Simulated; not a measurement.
# Timings for C2H9AlSe: r²SCAN, CCSD(T) and more

C2H9AlSe (SMILES C[CH2][AlH2-][SeH2+]) has 13 atoms, and is taken here as neutral and with spin multiplicity 1. A run at the CCSD(T)/def2-SVP level (123 basis functions) took 21 s, on 2 threads of an Arm Neoverse V1. Every run below took under a minute.

Neighbour distances include: Al–Se 2.69 Å, Al–C 1.98 Å, C–C 1.53 Å, Se–H 1.47 Å. Single points, run with an electronic-structure code. Hardware for each run: 2 threads of an Arm Neoverse V1.
- MP2 (def2-TZVPP, 278 functions; 16 frozen orbitals): 9.3 s; energy −2723.50143 hartree, correlation energy −0.74298 hartree
- CCSD(T) (def2-SVP, 123 functions; 16 frozen orbitals): 21 s; energy −2722.98665 hartree, correlation energy −0.69578 hartree

No cost ratio is given, since the runs differ in settings.

Another geometry was used too. Neighbour distances include: Al–Se 2.67 Å, Al–C 2.01 Å, C–C 1.54 Å, Se–H 1.44 to 1.45 Å. Single point, run with an electronic-structure code. Settings: def2-SVP (123 functions); no search from other starts. r²SCAN-D4 took 3.3 s on 2 threads of an Arm Neoverse V1. Result: energy −2725.07673 hartree, HOMO–LUMO gap 4.82 eV.

The CCSD(T)/def2-SVP run was launched with `dft run input.yaml --threads 2 --pin off --max-ram 5220MiB --events-out events.jsonl --progress --plain --runs-dir runs`.

Times are wall-clock times, each measured once on a shared host, where other jobs can slow it. The times of the program are those of a development build of December 2026. Unless noted, its times include a search for a lower state from other starts. The results hold for the settings shown, and need not be converged.
